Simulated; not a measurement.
# How long does CCSD(T) take for C4H6OS?

C4H6OS (SMILES CC(=O)CC=S) has 12 atoms, and is taken here as neutral and with spin multiplicity 1. A run at the CCSD(T)/def2-SVP level (118 basis functions) needed 15 s, on 2 threads of an Intel Xeon Platinum 8259CL (Cascade Lake).

Neighbour distances: C–S 1.62 Å, C–O 1.21 Å, C–C 1.50 to 1.55 Å, C–H 1.10 Å. Single points, run with an electronic-structure code. Hardware for each run: 2 threads of an Intel Xeon Platinum 8259CL (Cascade Lake).
- MP2 (def2-TZVPP, 281 functions; 10 frozen orbitals): 11 s; energy −628.48933 hartree, correlation energy −1.05622 hartree
- CCSD(T) (def2-SVP, 118 functions; 10 frozen orbitals): 15 s; energy −627.96732 hartree, correlation energy −0.93676 hartree

No cost ratio is given, since the runs differ in settings.

Another geometry was used too. Neighbour distances: C–S 1.62 Å, C–O 1.20 Å, C–C 1.48 to 1.54 Å, C–H 1.09 Å. Single point, run with an electronic-structure code. Settings: def2-SVP (118 functions); no search from other starts. r²SCAN-D4 took 3.0 s on 2 threads of an Arm Neoverse V1. Result: energy −628.96764 hartree, HOMO–LUMO gap 2.35 eV.

The CCSD(T)/def2-SVP run was launched with `dft run input.yaml --threads 2 --pin off --max-ram 4350MiB --events-out events.jsonl --progress --plain --runs-dir runs`.

Each time is the wall time of a single run on a shared host, where other jobs can slow it. The times of the program are those of a development build of December 2026. Unless noted, its times include a search for a lower state from other starts. The results hold for the settings shown, and need not be converged.
